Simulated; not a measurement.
Timings for C4H2BrFSe: r²SCAN, CCSD(T) and more

C4H2BrFSe (SMILES Fc1c[se]cc1Br) has 9 atoms, and is taken here as neutral and with spin multiplicity 1. A run at the CCSD(T)/def2-SVP level (144 basis functions) took 2.1 min, on 2 threads of an Intel Xeon at 2.5 GHz (Skylake/Cascade Lake). Every run below took under five minutes.

Neighbour distances include: C–Br 1.87 Å, C–Se 1.85 Å, C–F 1.32 Å, C–C 1.36 to 1.43 Å. Single points, run with an electronic-structure code. Each one ran with 2 threads of an Intel Xeon at 2.5 GHz (Skylake/Cascade Lake).

Method   Basis                       Energy (hartree)  Correlation energy (hartree)  Wall time  Notes
MP2      def2-TZVPP (279 functions)  −5225.80983       −1.42266                      43 s       23 frozen orbitals
CCSD(T)  def2-SVP (144 functions)    −5224.69770       −1.22272                      2.1 min    23 frozen orbitals

No cost ratio is given, since the runs differ in settings.

Another geometry was used too. Neighbour distances include: C–Br 1.89 Å, C–Se 1.85 Å, C–F 1.34 Å, C–C 1.36 to 1.42 Å. Single point, run with an electronic-structure code. Settings: def2-SVP (144 functions); no search from other starts. r²SCAN-D4 took 7.5 s on 2 threads of an Intel Xeon at 2.5 GHz (Skylake/Cascade Lake). Result: energy −5228.21430 hartree, HOMO–LUMO gap 4.44 eV.

The CCSD(T)/def2-SVP run was launched with:
    dft run input.yaml --threads 2 --pin off --max-ram 5220MiB --events-out events.jsonl --progress --plain --runs-dir runs

Times are wall-clock times, each measured once on a host shared with other jobs, which makes it rough. The times of the program are those of a development build of December 2026. Unless noted, its times include a search for a lower state from other starts. The results hold for the settings shown, and need not be converged.
